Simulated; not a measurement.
C5H8OSSi at 2 levels of theory: results, times and hardware

C5H8OSSi (SMILES C#CC1S[SiH2]OC1C) has 16 atoms, and is taken here as neutral and with spin multiplicity 1. A run at the r²SCAN-D4/def2-SVP level (160 basis functions) took 2.8 s, on 4 threads of an Arm Neoverse V1.

Neighbour distances include: Si–S 2.15 Å, C–S 1.85 Å, Si–O 1.62 Å, C–O 1.41 Å. Single points, run with an electronic-structure code. Hardware for each run: 4 threads of an Arm Neoverse V1.

Method     Basis                     Energy (hartree)  Wall time  Notes
r²SCAN-D4  def2-SVP (160 functions)  −957.61108        2.8 s      no search from other starts
HF         STO-3G (56 functions)     −944.28509        0.28 s

No cost ratio is given, since the runs differ in settings.

The r²SCAN-D4/def2-SVP run was launched with:
    dft run input.yaml --threads 4 --pin off --max-ram 7830MiB --events-out events.jsonl --progress --plain --runs-dir runs

Times are wall-clock times, each measured once on a host shared with other jobs, which makes it rough. The program was a development build of December 2026, and later builds may differ in speed. Unless noted, its times include a search for a lower state from other starts. The results hold for the settings shown, and need not be converged.
